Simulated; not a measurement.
# CF3NSi: results and run times by method

CF3NSi (SMILES FC1=N[Si]1(F)F) has 6 atoms, and is taken here as neutral and with spin multiplicity 1. A run at the CCSD(T)/def2-SVP level (88 basis functions) finished in 5.7 s, on 2 threads of an Arm Neoverse V2. Every run below took under ten seconds.

Neighbour distances include: Si–F 1.59 Å, Si–N 1.75 Å, Si–C 1.74 Å, C–F 1.30 Å. Single points, run with an electronic-structure code. Each run used 2 threads of an Arm Neoverse V2.

| Method | Basis | Energy (hartree) | Correlation energy (hartree) | Wall time | Notes |
| --- | --- | --- | --- | --- | --- |
| MP2 | def2-TZVPP (197 functions) | −681.02019 | −1.19098 | 3.3 s | 10 frozen orbitals |
| CCSD(T) | def2-SVP (88 functions) | −680.16789 | −0.95505 | 5.7 s | 10 frozen orbitals |

No cost ratio is given, since the runs differ in settings.

Another geometry was used too. Neighbour distances include: Si–F 1.58 Å, Si–N 1.77 Å, Si–C 1.81 Å, C–F 1.31 Å. Single point, computed with an electronic-structure code. Settings: def2-SVP (88 functions); no search from other starts. r²SCAN-D4 took 1.5 s on 2 threads of an Arm Neoverse V2. Result: energy −681.33778 hartree, HOMO–LUMO gap 4.75 eV.

The CCSD(T)/def2-SVP run was launched with `dft run input.yaml --threads 2 --pin off --max-ram 5220MiB --events-out events.jsonl --progress --plain --runs-dir runs`.

Each time is the wall time of a single run on a shared host, where other jobs can slow it. The program was a development build of December 2026, and later builds may differ in speed. Unless noted, its times include a search for a lower state from other starts. The results hold for the settings shown, and need not be converged.
